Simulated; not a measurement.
Timings for BH3SO2: PBE, CCSD(T) and more

BH3SO2 (SMILES OBSO) has 7 atoms, and is taken here as neutral and with spin multiplicity 1. A run at the CCSD(T)/def2-TZVPP level (177 basis functions) finished in 48 s, on 2 threads of an Arm Neoverse V1. Every run below took under a minute.

Neighbour distances include: S–O 1.68 Å, B–S 1.80 Å, B–O 1.35 Å, O–H 0.96 to 0.97 Å. Single points, computed with an electronic-structure code. Settings: def2-TZVPP (177 functions). Hardware for each run: 2 threads of an Arm Neoverse V1.

Method     Energy (hartree)  Correlation energy (hartree)  HOMO–LUMO gap (eV)  Wall time  Notes
PBE-D4     −575.07357        –                             –                   2.3 s
r²SCAN-D4  −575.32048        –                             –                   3.6 s
B3LYP-D4   −575.46847        –                             –                   2.8 s
PBE0-D4    −575.10585        –                             6.43                2.5 s
ωB97M-V    −575.36026        –                             –                   8.0 s
CCSD(T)    −574.64040        −0.81288                      –                   48 s       8 frozen orbitals

With matching settings and hardware, r²SCAN-D4 took about 1.5 times as long as PBE-D4, ωB97M-V about 3.4 times and CCSD(T) about 20 times.

The CCSD(T) run was launched with:
    dft run in.yaml --threads 2 --pin off --events-out ev --progress --plain --max-ram 4352MiB

Each time is the wall time of a single run on a shared host, where other jobs can slow it. The program was a development build of December 2026, and later builds may differ in speed. Unless noted, its times include a search for a lower state from other starts. Results belong to these settings; their convergence is not shown here.
